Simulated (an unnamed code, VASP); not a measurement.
# What r²SCAN cost for CaC2

The system is a crystal of composition CaC2. A relaxation of cell and atoms at the r²SCAN+rVV10 level (6 atoms, 8×8×8 k mesh) needed 82 min in VASP, with 1 MPI rank on an AMD EPYC (Zen 5).

Starting cell: 6 atoms, space group I4_1/amd, edges of 4.406 Å, angles of 118.7°, 118.7° and 92.3°, 10.27 Å³ per atom. Relaxation of cell and atoms, computed with VASP 6.6.1. Settings: plane waves to 660 eV with PAW (C, Ca_sv); an 8×8×8 k mesh; no spin polarisation. r²SCAN+rVV10 took 82 min with 1 MPI rank on an AMD EPYC (Zen 5). Result: relaxed volume 10.78 Å³/atom, no gap.

The time of r²SCAN+rVV10 includes a first relaxation with PBE, which took 9.6 min.

Starting cell: 6 atoms, space group I-42d, edges of 5.201 Å, angles of 121.4°, 121.4° and 87.6°, 16.21 Å³ per atom. Relaxation of cell and atoms, run with the unnamed code. Settings: plane waves to 420 eV with PAW; a 6×6×6 k mesh; no spin polarisation; PBEsol. Result: relaxed volume 10.27 Å³/atom, no gap.

Each step of the r²SCAN+rVV10 run was launched with `mpirun -np 1 vasp_std > vasp.out`.

Times are wall-clock times, each measured once on a host shared with other jobs, which makes it rough. The results hold for the settings shown, and need not be converged.
